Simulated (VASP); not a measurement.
# Mg7Zn9O16 at 2 levels of theory: results, times and hardware

The system is a periodic cell of composition Mg7Zn9O16. A run at the HSE06 level (64 atoms, 1×1×1 k mesh) took 7.8 min in VASP, on one NVIDIA H100 GPU and 1 MPI rank on an AMD EPYC 7R13 (Zen 3).

Cell: 64 atoms, space group P1, edges of 8.488 Å, angles of 90°, 9.56 Å³ per atom. Single points with forces and stress, computed with VASP 6.6.1. Settings: no spin polarisation.

| Method | Basis | k mesh | Gap (eV) | Pressure (GPa) | Largest force (eV/Å) | Wall time | Hardware | Notes |
| --- | --- | --- | --- | --- | --- | --- | --- | --- |
| PBEsol | PAW (Mg, O, Zn), 700 eV | 1×1×1 shifted | 3.15 | 0.2 | 0.095 | 11 min | 1 MPI rank, AMD EPYC (Zen 5) | symmetry off; also fields on a grid |
| HSE06 | PAW (Mg, O, Zn), 520 eV | 1×1×1 | 3.68 | 0.5 | 0.167 | 7.8 min | 1 × NVIDIA H100 + 1 MPI rank, AMD EPYC 7R13 (Zen 3) | PRECFOCK = Fast |

No cost ratio is given, since the runs differ in hardware and settings. The time of HSE06 includes a first step with PBE, which took 87 s.

Each step of the HSE06 run was launched with `mpirun -np 1 vasp_gam > vasp.out`.

Each time is the wall time of a single run on a shared host, where other jobs can slow it. Other jobs may have used the GPU too. Gaps are read on the k mesh, which can miss the band edges. The 1×1×1 mesh is coarse, and a denser one would cost more. Results belong to these settings; their convergence is not shown here.
